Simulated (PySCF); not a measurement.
# How long does B3LYP take for C9H6Cl2N4?

C9H6Cl2N4 (SMILES Clc1nc(Cl)nc(Nc2ccccc2)n1) has 21 atoms, and is taken here as neutral and with spin multiplicity 1. An NMR calculation at the B3LYP/pcSseg-1 level (299 basis functions) needed 2.0 min in PySCF, on 1 thread of an Intel Xeon Platinum 8259CL (Cascade Lake). Every run below took under five minutes.

Neighbour distances include: C–Cl 1.69 Å, C–N 1.31 to 1.40 Å, C–C 1.38 to 1.39 Å, N–H 1.01 Å. NMR calculations, run with PySCF 2.14.0 (with in-house routines). Settings: pcSseg-1 (299 functions); density fitting. Each run used 1 thread of an Intel Xeon Platinum 8259CL (Cascade Lake).
- PBE: 3.3 min; mean C shielding 38.8 ppm, mean H shielding 23.98 ppm, HOMO–LUMO gap 3.34 eV
- B3LYP: 2.0 min; mean C shielding 34.6 ppm, mean H shielding 24.17 ppm, HOMO–LUMO gap 4.76 eV
- PBE0 (also fields on a grid): 2.4 min; mean C shielding 40.6 ppm, mean H shielding 23.93 ppm, HOMO–LUMO gap 5.14 eV

No ratio to PBE is drawn for B3LYP or PBE0, because of different settings or possibly different loads on the hosts.

Times are wall-clock times, each measured once on a host shared with other jobs, which makes it rough. Results belong to these settings; their convergence is not shown here.
